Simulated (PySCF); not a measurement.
# How long does B3LYP take for C3H4GeO?

C3H4GeO (SMILES C#[C][GeH2][CH]=O) has 9 atoms, and is taken here as neutral and with spin multiplicity 1. An NMR calculation at the B3LYP/pcSseg-2 level (263 basis functions) finished in 27 s in PySCF, on 1 thread of an Arm Neoverse V1. Every run below took under a minute.

Neighbour distances include: Ge–C 1.90 to 2.00 Å, C–O 1.20 Å, C–C 1.22 Å, Ge–H 1.53 to 1.54 Å. NMR calculations, run with PySCF 2.14.0 (with in-house routines). Settings: pcSseg-2 (263 functions); density fitting. Each one ran with 1 thread of an Arm Neoverse V1.

| Method | Mean C shielding (ppm) | Mean H shielding (ppm) | HOMO–LUMO gap (eV) | Wall time |
| --- | --- | --- | --- | --- |
| BP86 | 36.1 | 25.31 | 2.96 | 43 s |
| PBE | 35.4 | 25.27 | 2.92 | 42 s |
| B3LYP | 34.8 | 25.61 | 4.97 | 27 s |
| PBE0 | 38.5 | 25.45 | 5.43 | 29 s |
| ωB97X-D | 37.9 | 25.62 | 9.14 | 39 s |

On like hardware and at like settings, B3LYP took about 0.64 times as long as PBE. A ratio under one can come from fewer iterations or a quieter host. No ratio to PBE is drawn for PBE0 or ωB97X-D, because of possibly different loads on the hosts.

Times are wall-clock times, each measured once on a host shared with other jobs, which makes it rough. The results hold for the settings shown, and need not be converged.
